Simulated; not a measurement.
# Timings for RbTmSe2: PBE and r²SCAN

The system is a crystal of composition RbTmSe2. A run at the r²SCAN+U level (4 atoms, 5×5×5 k mesh) needed 4.0 min, on 4 threads of an AMD EPYC 7R13 (Zen 3). Every run below took under ten minutes.

Cell: 4 atoms, space group R-3m, edges of 8.145 Å, angles of 30.4°, 30.73 Å³ per atom. Single points with forces and stress, run with an electronic-structure code. Settings: spin-polarised.
- PBE (plane waves to 420 eV with PAW; 7×7×7 mesh): 8.5 min on 2 threads of an Intel Xeon at 2.7 GHz; no gap, pressure 0.1 GPa, net moment 1.87 μB
- r²SCAN+U (plane waves to 500 eV with PAW; 5×5×5 mesh; U = 1 eV on Tm; also populations and fields on a grid): 4.0 min on 4 threads of an AMD EPYC 7R13 (Zen 3); gap 0.03 eV, pressure −1.4 GPa, net moment 2.00 μB

No cost ratio is given, since the runs differ in hardware and settings.

The r²SCAN+U run was launched with `dft run input.yaml --threads 4 --pin off --max-ram 6144MiB --backend cpu --events-out ev --progress --plain --runs-dir out`.

Each time is the wall time of a single run on a shared host, where other jobs can slow it. The program was a development build of December 2026, and later builds may differ in speed. With spin, its times can include a search for a lower state. Gaps are read on the k mesh, which can miss the band edges. Some runs may not have reached the lowest state. Results belong to these settings; their convergence is not shown here.
